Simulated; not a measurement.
# What PBE and HSE06 cost for Zr8BO16

The system is a supercell of composition Zr8BO16 with a charge of +2 per cell. A run at the HSE06 level (25 atoms, 1×1×1 shifted k mesh) finished in 14 s, on 8 threads of an AMD EPYC 9R45 (Zen 5), building on an earlier run. Every run below took under a minute.

Cell: 25 atoms, edges of 7.358 Å, angles of 121°, 121° and 88.2°, 11.08 Å³ per atom. Single points with forces, run with an electronic-structure code. Settings: a 1×1×1 shifted k mesh; spin-polarised; total moment held. Hardware for each run: 8 threads of an AMD EPYC 9R45 (Zen 5).

| Method | Basis | Gap (eV) | Largest force (eV/Å) | Net moment (μB) | Wall time | Notes |
| --- | --- | --- | --- | --- | --- | --- |
| PBE | PAW (an earlier set), 550 eV | 0.30 | 0.021 | 1.00 | 1.7 s |  |
| r²SCAN | PAW (an earlier set), 500 eV | 0.41 | 0.273 | 1.00 | 4.4 s |  |
| HSE06 | PAW (an earlier set), 420 eV | 1.04 | 0.432 | 1.00 | 14 s | started from an earlier run; also populations, field gradients and analysis of states |

No ratio to PBE is drawn for r²SCAN or HSE06, since the runs differ in settings. At one k point in this cell, the results of HSE06 may be off.

The HSE06 run was launched with `dft run input.yaml --threads 8 --pin off --max-ram 18841MiB --backend cpu --events-out ev --progress --plain --runs-dir out`.

Each time is the wall time of a single run on a shared host, where other jobs can slow it. The program was a development build of December 2026, and later builds may differ in speed. With spin, its times can include a search for a lower state. Gaps lie between the cell's highest filled and lowest empty level on the k mesh. The 1×1×1 mesh is coarse, and a denser one would cost more. The results hold for the settings shown, and need not be converged.
